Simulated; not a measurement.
The cost of calculations on Ti4Si2

Ti4Si2 has 6 atoms, and is taken here with a charge of +1 and with spin multiplicity 2. A run at the RPA@PBE/def2-TZVP level (254 basis functions) needed 31 s, on 4 threads of an Arm Neoverse V1, building on an earlier run. Every run below took under five minutes.

Neighbour distances: Ti–Ti 2.50 to 3.47 Å, Ti–Si 2.47 to 2.64 Å. Single points, computed with an electronic-structure code. Settings: unrestricted; no search from other starts. Hardware for each run: 4 threads of an Arm Neoverse V1.

Method      Basis                      Energy (hartree)  Correlation energy (hartree)  Wall time  Notes
PBE-D4      def2-TZVP (254 functions)  −3975.42383       –                             31 s       started from an earlier run
r²SCAN-D4   def2-TZVP (254 functions)  −3976.36115       –                             2.0 min    started from an earlier run; also forces
HF          def2-TZVP (254 functions)  −3971.14902       –                             90 s       started from an earlier run
B3LYP-D4    6-31G (134 functions)      −3976.20639       –                             35 s
PBE0-D4     def2-TZVP (254 functions)  −3975.44175       –                             67 s       started from an earlier run
r²SCAN0-D4  def2-TZVP (254 functions)  −3976.17442       –                             3.5 min    started from an earlier run
MP2         def2-TZVP (254 functions)  −3972.53444       −1.38542                      1.7 min    30 frozen orbitals; started from an earlier run
RPA@PBE     def2-TZVP (254 functions)  −3973.45914       −2.81441                      31 s       30 frozen orbitals; started from an earlier run

No ratio to PBE-D4/def2-TZVP is drawn for the higher levels, because of different settings or a start from an earlier run. ⟨S²⟩ of the unrestricted determinant reaches 5.52, against 0.75 for a pure spin state.

The RPA@PBE/def2-TZVP run was launched with:
    dft run in.yaml --threads 4 --pin off --events-out ev --progress --plain --max-ram 4787MiB

Each time is the wall time of a single run on a host shared with other jobs, which makes it rough. The times of the program are those of a development build of December 2026. Results belong to these settings; their convergence is not shown here.
